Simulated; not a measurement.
# Timings for C6H10FO: r²SCAN, CCSD(T) and more

C6H10FO (SMILES CC1=CC[O+](CF)C1) has 18 atoms, and is taken here with a charge of +1 and with spin multiplicity 1. A run at the CCSD(T)/def2-SVP level (162 basis functions) took 63 s, on 4 threads of an Arm Neoverse V1. Every run below took under five minutes.

Neighbour distances: C–F 1.34 Å, C–O 1.46 to 1.51 Å, C–C 1.34 to 1.49 Å, C–H 1.09 to 1.10 Å. Single points, computed with an electronic-structure code. Hardware for each run: 4 threads of an Arm Neoverse V1.

| Method | Basis | Energy (hartree) | Correlation energy (hartree) | Wall time | Notes |
| --- | --- | --- | --- | --- | --- |
| MP2 | def2-TZVPP (388 functions) | −408.66191 | −1.45869 | 13 s | 8 frozen orbitals |
| CCSD(T) | def2-SVP (162 functions) | −408.01350 | −1.28060 | 63 s | 8 frozen orbitals |

No ratio is drawn from the two times, since the runs differ in settings.

Another geometry was used too. Neighbour distances: C–F 1.33 Å, C–O 1.44 to 1.48 Å, C–C 1.33 to 1.50 Å, C–H 1.07 to 1.10 Å. Single point, run with an electronic-structure code. Settings: def2-SVP (162 functions); no search from other starts. r²SCAN-D4 took 2.3 s on 4 threads of an Arm Neoverse V1. Result: energy −408.86781 hartree.

The CCSD(T)/def2-SVP run was launched with `dft run input.yaml --threads 4 --pin off --max-ram 7830MiB --events-out events.jsonl --progress --plain --runs-dir runs`.

Each time is the wall time of a single run on a shared host, where other jobs can slow it. The times of the program are those of a development build of December 2026. Unless noted, its times include a search for a lower state from other starts. The results hold for the settings shown, and need not be converged.
